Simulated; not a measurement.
# The cost of calculations on Ga2H4

Ga2H4 has 6 atoms, and is taken here with a charge of −1 and with spin multiplicity 2. A run at the CCSD(T)/def2-TZVPD level (144 basis functions) needed 52 s, on 4 threads of an Arm Neoverse V1, building on an earlier run.

Neighbour distances: Ga–Ga 2.38 Å, Ga–H 1.61 Å. Single points, run with an electronic-structure code. Settings: unrestricted; no search from other starts. Hardware for each run: 4 threads of an Arm Neoverse V1.

| Method | Basis | Energy (hartree) | Correlation energy (hartree) | Wall time | Notes |
| --- | --- | --- | --- | --- | --- |
| PBE-D4 | def2-TZVPD (144 functions) | −3851.53158 | – | 2.0 s | started from an earlier run |
| revPBE-D4 | def2-TZVPD (144 functions) | −3851.85277 | – | 1.9 s | started from an earlier run |
| B97M-V | def2-TZVPD (144 functions) | −3851.39059 | – | 7.5 s | started from an earlier run |
| r²SCAN-D4 | def2-TZVPD (144 functions) | −3852.10154 | – | 4.5 s | started from an earlier run |
| HF | 6-31G (62 functions) | −3848.13936 | – | 0.45 s |  |
| B3LYP-D4 | def2-TZVPD (144 functions) | −3852.23930 | – | 3.1 s | started from an earlier run |
| PBE0-D4 | def2-TZVPD (144 functions) | −3851.61374 | – | 2.9 s | started from an earlier run |
| r²SCAN0-D4 | def2-TZVPD (144 functions) | −3852.04900 | – | 5.0 s | started from an earlier run |
| PBE-QIDH | def2-TZVPD (144 functions) | −3850.92873 | – | 3.1 s | 18 frozen orbitals; started from an earlier run |
| RPA@PBE | def2-TZVPD (144 functions) | −3849.53839 | −0.78388 | 2.7 s | 18 frozen orbitals; started from an earlier run |
| CCSD(T) | def2-TZVPD (144 functions) | −3849.32873 | −0.51270 | 52 s | 18 frozen orbitals; started from an earlier run |

No ratio to PBE-D4/def2-TZVPD is drawn for the higher levels, because of different settings or a start from an earlier run. The highest filled level lies above zero in at least one run, where the extra charge is then held only by the finite basis.

The CCSD(T)/def2-TZVPD run was launched with `dft run in.yaml --threads 4 --pin off --events-out ev --progress --plain --max-ram 3916MiB`.

Each time is the wall time of a single run on a shared host, where other jobs can slow it. The times of the program are those of a development build of December 2026. The results hold for the settings shown, and need not be converged.
